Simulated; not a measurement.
# How long does r²SCAN take for C2H6In?

C2H6In has 9 atoms, and is taken here with a charge of −1 and with spin multiplicity 1. A run at the r²SCAN-D4/def2-SVPD level (120 basis functions) needed 2.1 s, on 2 threads of an Arm Neoverse V2. Every run below took under ten seconds.

Neighbour distances: In–C 2.46 Å, C–C 1.53 Å, C–H 1.09 to 1.11 Å. No bond of normal length joins C2H5In and H, which come within 2.31 Å. Single points, computed with an electronic-structure code. Hardware for each run: 2 threads of an Arm Neoverse V2.

| Method | Basis | Energy (hartree) | Wall time | Notes |
| --- | --- | --- | --- | --- |
| r²SCAN-D4 | def2-SVPD (120 functions) | −269.88628 | 2.1 s | no search from other starts; core potential |
| HF | STO-3G (43 functions) | −5760.89068 | 0.24 s |  |

No cost ratio is given, since the runs differ in settings.

The r²SCAN-D4/def2-SVPD run was launched with `dft run input.yaml --threads 2 --pin off --max-ram 4350MiB --events-out events.jsonl --progress --plain --runs-dir runs`.

Times are wall-clock times, each measured once on a shared host, where other jobs can slow it. The program was a development build of December 2026, and later builds may differ in speed. Unless noted, its times include a search for a lower state from other starts. The results hold for the settings shown, and need not be converged.
